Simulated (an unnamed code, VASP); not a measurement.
# How long does r²SCAN take for YAlSe3?

The system is a crystal of composition YAlSe3. A relaxation of cell and atoms at the r²SCAN+rVV10 level (5 atoms, 8×8×8 k mesh) took 2.7 min in the unnamed code, on 2 threads of an Arm Neoverse V2.

Starting cell: 5 atoms, space group R3m, edges of 9.712 Å, angles of 22.9°, 24.33 Å³ per atom. Relaxation of cell and atoms, run with the unnamed code. Settings: plane waves to 500 eV with PAW; an 8×8×8 k mesh; no spin polarisation. r²SCAN+rVV10 took 2.7 min on 2 threads of an Arm Neoverse V2. Result: relaxed volume 24.68 Å³/atom, gap 1.65 eV.

Another cell: 10 atoms, space group Cm, edges of 9.777, 19.553 and 9.680 Å, angles of 23.3°, 23.3° and 22.2°, 24.62 Å³ per atom. Single point with forces and stress, run with VASP 6.6.1. Settings: plane waves to 500 eV with PAW (Al, Se, Y_sv); a 6×4×6 k mesh; no spin polarisation; PBEsol. Result: gap 1.39 eV, pressure 0.1 GPa, largest force 0.016 eV/Å.

The r²SCAN+rVV10 run was launched with `dft run input.yaml --threads 2 --pin off --max-ram 2211MiB --backend cpu --events-out ev --progress --plain --runs-dir out`.

Times are wall-clock times, each measured once on a host shared with other jobs, which makes it rough. The times of the unnamed code are those of a development build of December 2026. Gaps are read on the k mesh, which can miss the band edges. Results belong to these settings; their convergence is not shown here.
